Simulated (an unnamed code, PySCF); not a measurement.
# How long does CCSD(T) take for CH4ClFSi?

CH4ClFSi (SMILES F[SiH2]CCl) has 8 atoms, and is taken here as neutral and with spin multiplicity 1. A run at the CCSD(T)/def2-TZVP level (160 basis functions) needed 55 s in the unnamed code, on 2 threads of an Intel Xeon at 2.5 GHz (Skylake/Cascade Lake).

Neighbour distances include: C–Cl 1.81 Å, Si–F 1.63 Å, Si–C 1.88 Å, Si–H 1.49 Å. Single points, computed with the unnamed code. Each one ran with 2 threads of an Intel Xeon at 2.5 GHz (Skylake/Cascade Lake).
- PBE0 (def2-TZVPD, 202 functions; also forces): 14 s; energy −889.77610 hartree, HOMO–LUMO gap 7.96 eV, dipole 0.57 D
- CCSD(T) (def2-TZVP, 160 functions; 12 frozen orbitals): 55 s; energy −889.00968 hartree, correlation energy −0.79144 hartree

No ratio is drawn from the two times, since the runs differ in settings.

Another geometry was used too. Neighbour distances include: Si–F 1.60 Å, C–Cl 1.79 Å, Si–C 1.87 Å, Si–H 1.48 Å. NMR calculations, run with PySCF 2.14.0 (with in-house routines). Settings: pcSseg-2 (214 functions); density fitting. Each one ran with 1 thread of an Intel Xeon Platinum 8488C (Sapphire Rapids).
- KT3: mean C shielding 153.9 ppm, mean H shielding 27.58 ppm, HOMO–LUMO gap 5.92 eV
- B97-2: mean C shielding 156.8 ppm, mean H shielding 27.63 ppm, HOMO–LUMO gap 7.94 eV

Another geometry was used too. Neighbour distances include: C–Cl 1.79 Å, Si–F 1.61 Å, Si–C 1.91 Å, Si–H 1.45 Å. Single point, computed with the unnamed code. Settings: def2-SVP (84 functions); no search from other starts. r²SCAN-D4 took 3.9 s on 2 threads of an Intel Xeon at 2.5 GHz (Skylake/Cascade Lake). Result: energy −889.63022 hartree.

The CCSD(T)/def2-TZVP run was launched with `dft run input.yaml --threads 2 --pin off --max-ram 4350MiB --events-out events.jsonl --progress --plain --runs-dir runs`.

Each time is the wall time of a single run on a host shared with other jobs, which makes it rough. The times of the unnamed code are those of a development build of December 2026. Unless noted, its times include a search for a lower state from other starts. Results belong to these settings; their convergence is not shown here.
